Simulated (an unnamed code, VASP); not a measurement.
# Be3CdSe4: results and run times by method

The system is a crystal of composition Be3CdSe4. A relaxation of cell and atoms at the r²SCAN+rVV10 level (8 atoms, 8×8×8 k mesh) needed 1.8 min in the unnamed code, on 4 threads of an Arm Neoverse V1.

Starting cell: 8 atoms, space group R3m, edges of 12.817 Å, angles of 16.9°, 19.36 Å³ per atom. Relaxation of cell and atoms, run with the unnamed code. Settings: plane waves to 500 eV with PAW; an 8×8×8 k mesh; no spin polarisation. r²SCAN+rVV10 took 1.8 min on 4 threads of an Arm Neoverse V1. Result: relaxed volume 19.57 Å³/atom, gap 1.99 eV.

The cell is the same as at the start above. Single point with forces and stress, run with VASP 6.6.1. Settings: plane waves to 520 eV with PAW (Be, Cd, Se); a 6×6×6 k mesh; no spin polarisation; PBEsol. Result: gap 1.46 eV, pressure 0.4 GPa, largest force 0.046 eV/Å.

The r²SCAN+rVV10 run was launched with `dft run input.yaml --threads 4 --pin off --max-ram 4608MiB --backend cpu --events-out ev --progress --plain --runs-dir out`.

Each time is the wall time of a single run on a host shared with other jobs, which makes it rough. The times of the unnamed code are those of a development build of December 2026. Gaps are read on the k mesh, which can miss the band edges. Results belong to these settings; their convergence is not shown here.
